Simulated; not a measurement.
The cost of calculations on Al8As8H22

Al8As8H22 has 38 atoms, and is taken here as neutral and with spin multiplicity 1. A run at the RPA@PBE/def2-SVP level (510 basis functions) needed 11 s, on one NVIDIA H100 GPU and 2 threads of an AMD EPYC 7R13 (Zen 3), building on an earlier run.

Neighbour distances: Al–As 2.48 to 2.56 Å, As–H 1.52 to 1.53 Å, Al–H 1.60 to 1.61 Å. Single points, run with an electronic-structure code. Each run used one NVIDIA H100 GPU and 2 threads of an AMD EPYC 7R13 (Zen 3).

Method           Basis                     Energy (hartree)  Correlation energy (hartree)  HOMO–LUMO gap (eV)  Dipole (D)  Wall time  Notes
PBE-D4           def2-SVP (510 functions)  −19833.52732      –                             3.96                –           3.2 s      no search from other starts; density fitting; started from an earlier run
r²SCAN-D4        def2-SVP (510 functions)  −19837.09835      –                             4.37                –           4.7 s      no search from other starts; density fitting; started from an earlier run
HF               def2-SVP (510 functions)  −19819.33828      –                             10.84               –           3.1 s      no search from other starts; density fitting; started from an earlier run
BHLYP-D4         def2-SVP (510 functions)  −19837.27071      –                             7.40                –           4.1 s      no search from other starts; density fitting; started from an earlier run
PBE0-D3(BJ)-ATM  6-31G* (444 functions)    −19834.70578      –                             –                   0.17        6.0 s      density fitting; also forces
PBE-QIDH         def2-SVP (510 functions)  −19830.79831      –                             –                   –           17 s       112 frozen orbitals; no search from other starts; density fitting; started from an earlier run; also forces
MP2              def2-SVP (510 functions)  −19821.81820      −2.47962                      –                   –           7.5 s      112 frozen orbitals; no search from other starts; started from an earlier run
RPA@PBE          def2-SVP (510 functions)  −19823.09367      −3.98532                      –                   –           11 s       112 frozen orbitals; no search from other starts; started from an earlier run

No ratio to PBE-D4/def2-SVP is drawn for the higher levels, because of different settings or a start from an earlier run.

The RPA@PBE/def2-SVP run was launched with:
    dft run in.yaml --threads 2 --pin off --events-out ev --progress --plain --max-ram 20480MiB --backend cuda --devices 0, --max-vram 18GiB

Each time is the wall time of a single run on a host shared with other jobs, which makes it rough. Other jobs may have used the GPU too. The times of the program are those of a development build of December 2026. Unless noted, its times include a search for a lower state from other starts. The results hold for the settings shown, and need not be converged.
